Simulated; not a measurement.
# What PBE and r²SCAN cost for Al4SbN3

The system is a crystal of composition Al4SbN3. A run at the r²SCAN level (8 atoms, 8×8×4 k mesh) finished in 19 s, on 4 threads of an Arm Neoverse V1. Every run below took under five minutes.

Cell: 8 atoms, space group Cm, edges of 5.875, 5.875 and 6.040 Å, angles of 99.5°, 99.5° and 32.4°, 13.74 Å³ per atom. Single points with forces, stress, bands on a path and fields on a grid, computed with an electronic-structure code. Settings: an 8×8×4 k mesh; no spin polarisation. Each run used 4 threads of an Arm Neoverse V1.

| Method | Basis | Gap (eV) | Pressure (GPa) | Largest force (eV/Å) | Wall time |
| --- | --- | --- | --- | --- | --- |
| PBE | PAW, 420 eV | none | 3.0 | 0.225 | 9.9 s |
| r²SCAN | PAW, 500 eV | none | 0.0 | 0.004 | 19 s |

No cost ratio is given, since the runs differ in settings.

Starting cell: 8 atoms, space group Cm, edges of 5.905, 5.905 and 6.098 Å, angles of 99.3°, 99.3° and 32.4°, 14.03 Å³ per atom. Relaxation of cell and atoms, computed with an electronic-structure code. Settings: plane waves to 500 eV with PAW; an 8×8×4 k mesh; no spin polarisation. r²SCAN took 87 s on 4 threads of an Arm Neoverse V1. Result: relaxed volume 13.74 Å³/atom, no gap.

The r²SCAN (single point) run was launched with `dft run input.yaml --threads 4 --pin off --max-ram 6451MiB --backend cpu --events-out ev --progress --plain --runs-dir out`.

Each time is the wall time of a single run on a host shared with other jobs, which makes it rough. The times of the program are those of a development build of December 2026. The results hold for the settings shown, and need not be converged.
